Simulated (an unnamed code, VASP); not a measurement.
# Cu14Al at 2 levels of theory: results, times and hardware

The system is a slab of composition Cu14Al. A relaxation of the atoms at the r²SCAN level (15 atoms, 9×9×1 k mesh) needed 1.8 min in the unnamed code, on 4 threads of an Intel Xeon 6975P-C (Granite Rapids).

Starting cell: 15 atoms, edges of 4.383, 4.383 and 20.265 Å, angles of 90°, 90° and 120°. Relaxation of the atoms, computed with the unnamed code. Further output: fields on a grid. Settings: plane waves to 500 eV with PAW (an earlier set); a 9×9×1 k mesh; no spin polarisation. r²SCAN took 1.8 min on 4 threads of an Intel Xeon 6975P-C (Granite Rapids). Result: no gap.

Another structure of this composition, at the start: 15 atoms, edges of 4.445, 4.445 and 20.381 Å, angles of 90°, 90° and 120°. Relaxation of the atoms, run with VASP 6.6.1. Settings: plane waves to 520 eV with PAW (Al, Cu); a 9×9×1 k mesh; no spin polarisation; PBE, with 1 MPI rank on an AMD EPYC (Zen 5). Result: no gap.

The r²SCAN run was launched with `dft run input.yaml --threads 4 --pin off --max-ram 10240MiB --backend cpu --events-out ev --progress --plain --runs-dir out`.

Each time is the wall time of a single run on a shared host, where other jobs can slow it. The times of the unnamed code are those of a development build of December 2026. The results hold for the settings shown, and need not be converged.
